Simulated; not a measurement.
Timings for LiVS2: PBE and r²SCAN

The system is a crystal of composition LiVS2. A run at the r²SCAN level (4 atoms, 6×6×6 k mesh) took 73 s, on 2 threads of an AMD EPYC (Zen 3). Every run below took under ten minutes.

Starting cell: 4 atoms, space group R3m, edges of 6.960 Å, angles of 27.6°, 15.96 Å³ per atom. Relaxation of cell and atoms, computed with an electronic-structure code. Settings: plane waves to 420 eV with PAW; an 18×18×18 k mesh; no spin polarisation. PBE took 7.5 min on 1 thread of an Arm Neoverse N1. Result: relaxed volume 16.00 Å³/atom, no gap.

Another cell: 4 atoms, space group R3m, edges of 6.645 Å, angles of 29.9°, 16.10 Å³ per atom. Single point with forces, stress and populations, run with an electronic-structure code. Settings: plane waves to 500 eV with PAW; a 6×6×6 k mesh; spin-polarised. r²SCAN took 73 s on 2 threads of an AMD EPYC (Zen 3). Result: no gap, pressure 7.2 GPa, largest force 1.670 eV/Å, net moment 2.00 μB.

The forces show that the atoms are well away from equilibrium.

The r²SCAN run was launched with:
    dft run input.yaml --threads 2 --pin off --max-ram 5120MiB --backend cpu --events-out ev --progress --plain --runs-dir out

Times are wall-clock times, each measured once on a host shared with other jobs, which makes it rough. The program was a development build of December 2026, and later builds may differ in speed. Some runs may not have reached the lowest state. Results belong to these settings; their convergence is not shown here.
